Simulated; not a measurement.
# How long does PBE0 take for C5H11B9FeO3?

C5H11B9FeO3 has 29 atoms, and is taken here with a charge of +1 and with spin multiplicity 2. A run at the PBE0-D4/def2-TZVP level (638 basis functions) finished in 8.0 s, on one NVIDIA H100 GPU and 2 threads of an AMD EPYC 7R13 (Zen 3).

Neighbour distances include: Fe–C 1.77 to 2.12 Å, Fe–B 2.15 to 2.19 Å, C–O 1.16 Å, C–C 1.62 Å. Single points, run with an electronic-structure code. Settings: def2-TZVP (638 functions); unrestricted; no search from other starts; density fitting. Each run used one NVIDIA H100 GPU and 2 threads of an AMD EPYC 7R13 (Zen 3).

| Method | Energy (hartree) | Wall time | Notes |
| --- | --- | --- | --- |
| PBE-D4 | −1909.35107 | 6.5 s | started from an earlier run |
| B97M-V | −1910.12615 | 12 s | started from an earlier run |
| r²SCAN-D4 | −1909.99224 | 8.5 s | started from an earlier run |
| HF | −1904.68936 | 7.0 s | started from an earlier run |
| PBE0-D4 | −1909.33951 | 8.0 s |  |
| r²SCANh-D4 | −1909.91784 | 9.5 s | started from an earlier run |

No ratio to PBE-D4 is drawn for the higher levels, because of different settings or a start from an earlier run. ⟨S²⟩ of the unrestricted determinant reaches 1.25, against 0.75 for a pure spin state.

The PBE0-D4 run was launched with `dft run in.yaml --threads 2 --pin off --events-out ev --progress --plain --max-ram 22528MiB --backend cuda --devices 0, --max-vram 18GiB`.

Times are wall-clock times, each measured once on a shared host, where other jobs can slow it. Other jobs may have used the GPU too. The program was a development build of December 2026, and later builds may differ in speed. Results belong to these settings; their convergence is not shown here.
